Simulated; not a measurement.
# The cost of calculations on BSi15C15

The system is a supercell of composition BSi15C15 with a charge of +1 per cell. A run at the HSE06 level (31 atoms, 1×1×1 shifted k mesh) finished in 13 s, on 8 threads of an Arm Neoverse V1, building on an earlier run. Every run below took under a minute.

Cell: 31 atoms, edges of 7.586 Å, angles of 109.5°, 10.84 Å³ per atom. Single points with forces, run with an electronic-structure code. Settings: a 1×1×1 shifted k mesh; no spin polarisation. Each run used 8 threads of an Arm Neoverse V1.

| Method | Basis | Gap (eV) | Largest force (eV/Å) | Wall time | Notes |
| --- | --- | --- | --- | --- | --- |
| PBE | PAW (an earlier set), 550 eV | 2.92 | 0.021 | 3.6 s |  |
| r²SCAN | PAW (an earlier set), 500 eV | 3.23 | 0.179 | 4.8 s |  |
| HSE06 | PAW (an earlier set), 420 eV | – | 0.189 | 13 s | started from an earlier run; also populations and analysis of states |

No ratio to PBE is drawn for r²SCAN or HSE06, since the runs differ in settings. At one k point in this cell, the results of HSE06 may be off.

The HSE06 run was launched with `dft run input.yaml --threads 8 --pin off --max-ram 19783MiB --backend cpu --events-out ev --progress --plain --runs-dir out`.

Times are wall-clock times, each measured once on a host shared with other jobs, which makes it rough. The times of the program are those of a development build of December 2026. Gaps lie between the cell's highest filled and lowest empty level on the k mesh. The 1×1×1 mesh is coarse, and a denser one would cost more. The results hold for the settings shown, and need not be converged.
